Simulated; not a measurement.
# What PBEsol and HSE06 cost for Mg2In30O48

The system is a supercell of composition Mg2In30O48 with a charge of −1 per cell. A run at the HSE06 level (80 atoms, 1×1×1 shifted k mesh) finished in 76 s, on one NVIDIA GB200 GPU and 8 threads of an Arm Neoverse V2.

Cell: 80 atoms, edges of 10.161 Å, angles of 90°, 13.12 Å³ per atom. Single point with forces, populations and analysis of states, run with an electronic-structure code. Settings: plane waves to 420 eV with PAW; a 1×1×1 shifted k mesh; spin-polarised; symmetry off. HSE06 took 76 s on one NVIDIA GB200 GPU and 8 threads of an Arm Neoverse V2. Result: gap 0.56 eV, largest force 0.581 eV/Å, net moment 1.00 μB.

At one k point in this cell, the results of HSE06 may be off. The forces show that the atoms are well away from equilibrium.

Starting cell: 80 atoms, edges of 10.161 Å, angles of 90°, 13.12 Å³ per atom. Its atoms' positions may differ from those above. Relaxation of the atoms, computed with an electronic-structure code. Further output: populations. Settings: plane waves to 420 eV with PAW; a 1×1×1 shifted k mesh; spin-polarised; symmetry off. PBEsol took 8.2 s on one NVIDIA GB200 GPU and 8 threads of an Arm Neoverse V2. Result: gap 0.03 eV, net moment 1.00 μB.

The HSE06 run was launched with `dft run in.yaml --threads 8 --pin off --max-ram 118750MiB --runs-dir r --events-out ev --progress --plain --backend cuda --devices 0, --max-vram 170GiB`.

Times are wall-clock times, each measured once on a shared host, where other jobs can slow it. Other jobs may have used the GPU too. The program was a development build of December 2026, and later builds may differ in speed. With spin, its times can include a search for a lower state. Gaps lie between the cell's highest filled and lowest empty level on the k mesh. Results belong to these settings; their convergence is not shown here.
